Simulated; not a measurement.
# What r²SCAN and PBE0 cost for C4H8Ge

C4H8Ge (SMILES [GeH3][C]1=CCC1) has 13 atoms, and is taken here as neutral and with spin multiplicity 1. A run at the PBE0/def2-QZVPPD level (610 basis functions) took 33 s, on 4 threads of an Arm Neoverse V2. Every run below took under a minute.

Neighbour distances: Ge–C 1.94 Å, C–C 1.34 to 1.55 Å, Ge–H 1.49 Å, C–H 1.08 to 1.09 Å. Single points, computed with an electronic-structure code. Hardware for each run: 2 threads of an Intel Xeon at 2.7 GHz.

| Method | Basis | Energy (hartree) | Wall time | Notes |
| --- | --- | --- | --- | --- |
| r²SCAN-D4 | def2-SVP (128 functions) | −2233.68927 | 1.9 s | no search from other starts |
| HF | STO-3G (46 functions) | −2205.99298 | 0.51 s |  |

No cost ratio is given, since the runs differ in settings.

Another geometry was used too. Neighbour distances: Ge–C 1.93 Å, C–C 1.34 to 1.55 Å, Ge–H 1.49 to 1.50 Å, C–H 1.08 to 1.09 Å. Single point with forces, run with an electronic-structure code. Settings: def2-QZVPPD (610 functions). PBE0 took 33 s on 4 threads of an Arm Neoverse V2. Result: energy −2233.82594 hartree, HOMO–LUMO gap 7.22 eV, dipole 0.82 D.

The PBE0/def2-QZVPPD run was launched with `dft run input.yaml --threads 4 --pin off --max-ram 10800MiB --backend cpu --events-out ev --progress --plain --runs-dir out`.

Times are wall-clock times, each measured once on a shared host, where other jobs can slow it. The program was a development build of December 2026, and later builds may differ in speed. Unless noted, its times include a search for a lower state from other starts. The results hold for the settings shown, and need not be converged.
